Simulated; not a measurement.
# CH6BKSi: results and run times by method

CH6BKSi has 10 atoms, and is taken here as neutral and with spin multiplicity 1. A run at the r²SCAN-D4/def2-SVP level (100 basis functions) took 3.3 s, on 2 threads of an Arm Neoverse V2.

Neighbour distances include: K–Si 3.18 Å, K–B 3.02 Å, Si–C 1.93 Å, B–C 1.54 Å. Single points, computed with an electronic-structure code. Each run used 2 threads of an Arm Neoverse V2.

| Method | Basis | Energy (hartree) | Wall time | Notes |
| --- | --- | --- | --- | --- |
| r²SCAN-D4 | def2-SVP (100 functions) | −955.49024 | 3.3 s | no search from other starts |
| HF | STO-3G (38 functions) | −943.78205 | 0.14 s |  |

No cost ratio is given, since the runs differ in settings.

The r²SCAN-D4/def2-SVP run was launched with `dft run input.yaml --threads 2 --pin off --max-ram 4350MiB --events-out events.jsonl --progress --plain --runs-dir runs`.

Times are wall-clock times, each measured once on a shared host, where other jobs can slow it. The program was a development build of December 2026, and later builds may differ in speed. Unless noted, its times include a search for a lower state from other starts. The results hold for the settings shown, and need not be converged.
